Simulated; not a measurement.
# The cost of calculations on MoS

The system is a crystal of composition MoS. A relaxation of cell and atoms at the r²SCAN+U level (4 atoms, 6×6×4 k mesh) needed 8.1 min, on 1 thread of an Intel Xeon at 2.5 GHz (Skylake/Cascade Lake).

Starting cell: 4 atoms, space group P6_3/mmc, edges of 3.440, 3.440 and 5.332 Å, angles of 90°, 90° and 120°, 13.66 Å³ per atom. Relaxations of cell and atoms, computed with an electronic-structure code. Further output: populations. Settings: a 6×6×4 k mesh; spin-polarised.

| Method | Basis | Relaxed volume (Å³/atom) | Gap (eV) | Net moment (μB) | Wall time | Hardware | Notes |
| --- | --- | --- | --- | --- | --- | --- | --- |
| PBE | PAW, 420 eV | 14.65 | none | 0.00 | 30 s | 1 thread, Arm Neoverse V2 |  |
| PBEsol | PAW, 420 eV | 14.15 | none | 0.00 | 30 s | 1 thread, Intel Xeon at 2.7 GHz |  |
| r²SCAN+U | PAW, 500 eV | 20.85 | none | 8.00 | 8.1 min | 1 thread, Intel Xeon at 2.5 GHz (Skylake/Cascade Lake) | U = 4.38 eV on Mo |

No ratio to PBE is drawn for r²SCAN+U, since the runs differ in hardware and settings.

The r²SCAN+U run was launched with `dft run input.yaml --threads 1 --pin off --max-ram 2560MiB --backend cpu --events-out ev --progress --plain --runs-dir out`.

Each time is the wall time of a single run on a shared host, where other jobs can slow it. The program was a development build of December 2026, and later builds may differ in speed. With spin, its times can include a search for a lower state. Some runs may not have reached the lowest state. The results hold for the settings shown, and need not be converged.
